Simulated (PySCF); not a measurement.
# Timings for C5H7NSSi: ωB97X-D and PBE0

C5H7NSSi (SMILES N#CCC1[SiH2]C=CS1) has 15 atoms, and is taken here as neutral and with spin multiplicity 1. A run at the PBE0/def2-SVP level (155 basis functions) needed 13 s in PySCF, on 1 thread of an Intel Xeon Platinum 8259CL (Cascade Lake).

Neighbour distances include: C–S 1.74 to 1.84 Å, Si–C 1.87 to 1.93 Å, C–N 1.14 Å, C–C 1.34 to 1.53 Å. NMR calculation, run with PySCF 2.14.0 (with in-house routines). Settings: pcSseg-1 (185 functions); density fitting. ωB97X-D took 51 s on 1 thread of an Intel Xeon Platinum 8259CL (Cascade Lake). Result: mean C shielding 96.7 ppm, mean H shielding 27.50 ppm, HOMO–LUMO gap 9.53 eV.

The geometry is the same as above. Single point, run with PySCF 2.14.0 (with in-house routines). Settings: def2-SVP (155 functions); density fitting. PBE0 took 13 s on 1 thread of an Intel Xeon Platinum 8259CL (Cascade Lake). Result: energy −936.18731 hartree, HOMO–LUMO gap 5.99 eV, dipole 3.22 D.

Times are wall-clock times, each measured once on a shared host, where other jobs can slow it. The results hold for the settings shown, and need not be converged.
